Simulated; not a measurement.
# The cost of calculations on C6H3ClTi

C6H3ClTi (SMILES C#[C][Ti]([Cl])([C]#C)[C]#C) has 11 atoms, and is taken here as neutral and with spin multiplicity 1. A run at the CCSD(T)/def2-SVP level (148 basis functions) finished in 41 s, on 4 threads of an Arm Neoverse V1. Every run below took under a minute.

Neighbour distances: Ti–Cl 2.17 Å, Ti–C 2.00 Å, C–C 1.22 Å, C–H 1.07 Å. Single points, run with an electronic-structure code. Each run used 4 threads of an Arm Neoverse V1.

| Method | Basis | Energy (hartree) | Correlation energy (hartree) | HOMO–LUMO gap (eV) | Dipole (D) | Wall time | Notes |
| --- | --- | --- | --- | --- | --- | --- | --- |
| LDA | def2-TZVPP (334 functions) | −1534.42507 | – | 2.89 | – | 3.1 s |  |
| BLYP-D4 | def2-TZVPP (334 functions) | −1540.07853 | – | 2.88 | – | 5.5 s |  |
| B97M-V | def2-TZVPP (334 functions) | −1539.76466 | – | 3.21 | – | 20 s |  |
| r²SCAN-D4 | def2-TZVPP (334 functions) | −1539.88972 | – | 3.20 | 1.83 | 12 s | also forces |
| BHLYP-D4 | def2-TZVPP (334 functions) | −1539.89884 | – | 6.88 | – | 9.0 s |  |
| HSE06-D4 | def2-TZVPP (334 functions) | −1539.40258 | – | 4.10 | – | 8.5 s |  |
| PBE0-D4 | def2-TZVPP (334 functions) | −1539.43140 | – | 4.87 | – | 8.0 s |  |
| PBE-QIDH | def2-TZVPP (334 functions) | −1539.18160 | – | – | – | 17 s | 16 frozen orbitals |
| MP2 | def2-TZVPP (334 functions) | −1538.33664 | −1.50844 | – | – | 17 s | 16 frozen orbitals |
| RPA@PBE | def2-TZVPP (334 functions) | −1539.07844 | −2.38393 | – | – | 19 s | 16 frozen orbitals |
| CCSD(T) | def2-SVP (148 functions) | −1537.56544 | −1.28640 | – | – | 41 s | 16 frozen orbitals |

On like hardware and at like settings, PBE-QIDH/def2-TZVPP took about 5.4 times as long as LDA/def2-TZVPP, MP2/def2-TZVPP about 5.4 times and RPA@PBE/def2-TZVPP about 6.2 times. No ratio to LDA/def2-TZVPP is drawn for r²SCAN-D4/def2-TZVPP or CCSD(T)/def2-SVP, since the runs differ in settings.

The CCSD(T)/def2-SVP run was launched with `dft run in.yaml --threads 4 --pin off --events-out ev --progress --plain --max-ram 11315MiB`.

Times are wall-clock times, each measured once on a shared host, where other jobs can slow it. The program was a development build of December 2026, and later builds may differ in speed. Unless noted, its times include a search for a lower state from other starts. The results hold for the settings shown, and need not be converged.
